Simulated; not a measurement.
BGeO at 11 levels of theory: results, times and hardware

BGeO has 3 atoms, and is taken here with a charge of +1 and with spin multiplicity 3, which need not be its ground state. A run at the CCSDT(Q)/cc-pVDZ level (55 basis functions) needed 69 s, on 1 thread of an Arm Neoverse V1.

Neighbour distances: B–Ge 1.97 Å, B–O 1.21 Å. Single points, computed with an electronic-structure code.

Method    Basis                    Energy (hartree)  Correlation energy (hartree)  Wall time  Hardware                                            Notes
PBE       cc-pVDZ (55 functions)   −2176.22660       –                             7.0 s      1 thread, Arm Neoverse V1                           unrestricted
r²SCAN    cc-pVDZ (55 functions)   −2176.58551       –                             21 s       1 thread, Arm Neoverse V1                           unrestricted
HF        cc-pVDZ (55 functions)   −2174.53775       –                             5.5 s      1 thread, Arm Neoverse V1                           unrestricted
B3LYP     cc-pVDZ (55 functions)   −2176.69688       –                             4.7 s      1 thread, Arm Neoverse V1                           unrestricted
HSE06     cc-pVDZ (55 functions)   −2176.26904       –                             5.5 s      1 thread, Arm Neoverse V1                           unrestricted
PBE0      cc-pVDZ (55 functions)   −2176.27236       –                             3.7 s      1 thread, Arm Neoverse V1                           unrestricted
B2PLYP    cc-pVDZ (55 functions)   −2176.15682       –                             5.5 s      1 thread, Arm Neoverse V1                           16 frozen orbitals; unrestricted
RPA@PBE   cc-pVDZ (55 functions)   −2174.98081       −0.49085                      11 s       1 thread, Arm Neoverse V1                           16 frozen orbitals; unrestricted
CCSD(T)   cc-pVDZ (55 functions)   −2174.86139       −0.32364                      26 s       1 thread, Arm Neoverse V1                           16 frozen orbitals; unrestricted
CCSD(T)   cc-pVTZ (103 functions)  −2175.02732       −0.39583                      21 s       1 × NVIDIA H100 + 2 threads, AMD EPYC 7R13 (Zen 3)  16 frozen orbitals; restricted open-shell; also forces
CCSDT(Q)  cc-pVDZ (55 functions)   −2174.86464       −0.32689                      69 s       1 thread, Arm Neoverse V1                           16 frozen orbitals; unrestricted

No ratio to PBE/cc-pVDZ is drawn for the higher levels, because of different hardware or settings or searches for a lower state. CCSDT(Q)/cc-pVDZ lies 3.25 millihartree below CCSD(T)/cc-pVDZ.

Another geometry was used too. Neighbour distances: B–Ge 2.09 Å, B–O 1.21 Å. Single points, computed with an electronic-structure code. Settings: cc-pVDZ (55 functions); unrestricted. Each one ran with 1 thread of an Intel Xeon at 2.8 GHz.

Method  Energy (hartree)  Correlation energy (hartree)  Wall time  Notes
PBE     −2176.22908       –                             7.5 s
MP2     −2174.83716       −0.29598                      13 s       16 frozen orbitals

No cost ratio is given, because of searches for a lower state.

The CCSDT(Q)/cc-pVDZ run was launched with:
    dft run in.yaml --threads 1 --pin off --events-out ev --progress --plain --max-ram 2393MiB

Times are wall-clock times, each measured once on a shared host, where other jobs can slow it. Other jobs may have used the GPU too. The program was a development build of December 2026, and later builds may differ in speed. Unless noted, its times include a search for a lower state from other starts. The results hold for the settings shown, and need not be converged.
